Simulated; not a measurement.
# What PBE and PBE0 cost for TiF3

TiF3 has 4 atoms, and is taken here with a charge of +1 and with spin multiplicity 3, which need not be its ground state. A run at the PBE0-D4/def2-TZVP level (138 basis functions) finished in 8.5 s, on 4 threads of an Arm Neoverse V1. Every run below took under ten seconds.

Neighbour distances: Ti–F 1.78 Å. Single points, run with an electronic-structure code. Settings: def2-TZVP (138 functions); unrestricted; no search from other starts. Hardware for each run: 4 threads of an Arm Neoverse V1.
- PBE-D4 (started from an earlier run): 2.2 s; energy −1148.35104 hartree
- r²SCAN-D4 (started from an earlier run): 6.5 s; energy −1148.68707 hartree
- PBE0-D4: 8.5 s; energy −1148.32737 hartree

No ratio to PBE-D4 is drawn for r²SCAN-D4 or PBE0-D4, because of different settings or a start from an earlier run.

The PBE0-D4 run was launched with `dft run in.yaml --threads 4 --pin off --events-out ev --progress --plain --max-ram 3916MiB`.

Each time is the wall time of a single run on a host shared with other jobs, which makes it rough. The times of the program are those of a development build of December 2026. Results belong to these settings; their convergence is not shown here.
